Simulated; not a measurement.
The cost of calculations on RhPt3O6

The system is a crystal of composition RhPt3O6. A relaxation of cell and atoms at the r²SCAN level (10 atoms, 6×6×12 k mesh) needed 4.2 min, on 2 threads of an Intel Xeon 6975P-C (Granite Rapids).

Starting cell: 10 atoms, space group Cmmm, edges of 6.219, 6.219 and 3.121 Å, angles of 90°, 90° and 107.5°, 11.51 Å³ per atom. Relaxation of cell and atoms, computed with an electronic-structure code. Further output: populations. Settings: plane waves to 500 eV with PAW; a 6×6×12 k mesh; spin-polarised. r²SCAN took 4.2 min on 2 threads of an Intel Xeon 6975P-C (Granite Rapids). Result: relaxed volume 11.50 Å³/atom, no gap, net moment 1.03 μB.

Starting cell: 10 atoms, space group Cmmm, edges of 6.271, 6.271 and 3.158 Å, angles of 90°, 90° and 107.5°, 11.84 Å³ per atom. Relaxation of cell and atoms, run with an electronic-structure code. Further output: populations and fields on a grid. Settings: plane waves to 420 eV with PAW; a 6×6×12 k mesh; spin-polarised. PBE took 4.1 min on 2 threads of an AMD EPYC 7R43 (Zen 3). Result: relaxed volume 11.85 Å³/atom, no gap, net moment 0.55 μB.

The r²SCAN run was launched with:
    dft run input.yaml --threads 2 --pin off --max-ram 5120MiB --backend cpu --events-out ev --progress --plain --runs-dir out

Each time is the wall time of a single run on a shared host, where other jobs can slow it. The times of the program are those of a development build of December 2026. With spin, its times can include a search for a lower state. Some runs may not have reached the lowest state. Results belong to these settings; their convergence is not shown here.
